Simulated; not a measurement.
# CBeO2Te at 2 levels of theory: results, times and hardware

CBeO2Te has 5 atoms, and is taken here as neutral and with spin multiplicity 1. A run at the r²SCAN-D4/def2-SVP level (77 basis functions) needed 1.4 s, on 2 threads of an Arm Neoverse V1. Every run below took under ten seconds.

Neighbour distances include: Te–O 2.16 Å, C–Te 2.20 Å, Be–Te 2.32 Å, C–O 1.29 to 1.35 Å. Single points, computed with an electronic-structure code. Hardware for each run: 2 threads of an Arm Neoverse V1.

| Method | Basis | Energy (hartree) | Wall time | Notes |
| --- | --- | --- | --- | --- |
| r²SCAN-D4 | def2-SVP (77 functions) | −471.07847 | 1.4 s | no search from other starts; core potential |
| HF | STO-3G (47 functions) | −6746.58350 | 0.46 s |  |

No ratio is drawn from the two times, since the runs differ in settings.

The r²SCAN-D4/def2-SVP run was launched with `dft run input.yaml --threads 2 --pin off --max-ram 4350MiB --events-out events.jsonl --progress --plain --runs-dir runs`.

Each time is the wall time of a single run on a shared host, where other jobs can slow it. The times of the program are those of a development build of December 2026. Unless noted, its times include a search for a lower state from other starts. The results hold for the settings shown, and need not be converged.
